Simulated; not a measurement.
# C5H10NS: results and run times by method

C5H10NS (SMILES CC(=S)C=[N+](C)C) has 17 atoms, and is taken here with a charge of +1 and with spin multiplicity 1. A run at the CCSD(T)/def2-SVP level (152 basis functions) took 42 s, on 4 threads of an Arm Neoverse V1. Every run below took under a minute.

Neighbour distances: C–S 1.63 Å, C–N 1.30 to 1.47 Å, C–C 1.49 Å, C–H 1.09 to 1.11 Å. Single points, computed with an electronic-structure code. Each run used 4 threads of an Arm Neoverse V1.

| Method | Basis | Energy (hartree) | Correlation energy (hartree) | Wall time | Notes |
| --- | --- | --- | --- | --- | --- |
| MP2 | def2-TZVPP (368 functions) | −648.18804 | −1.20585 | 14 s | 11 frozen orbitals |
| CCSD(T) | def2-SVP (152 functions) | −647.66664 | −1.09703 | 42 s | 11 frozen orbitals |

No ratio is drawn from the two times, since the runs differ in settings.

Another geometry was used too. Neighbour distances: C–S 1.63 Å, C–N 1.29 to 1.44 Å, C–C 1.46 to 1.47 Å, C–H 1.09 Å. Single point, run with an electronic-structure code. Settings: def2-SVP (152 functions); no search from other starts. r²SCAN-D4 took 2.3 s on 4 threads of an Arm Neoverse V1. Result: energy −648.72790 hartree.

The CCSD(T)/def2-SVP run was launched with `dft run input.yaml --threads 4 --pin off --max-ram 7830MiB --events-out events.jsonl --progress --plain --runs-dir runs`.

Each time is the wall time of a single run on a host shared with other jobs, which makes it rough. The program was a development build of December 2026, and later builds may differ in speed. Unless noted, its times include a search for a lower state from other starts. The results hold for the settings shown, and need not be converged.
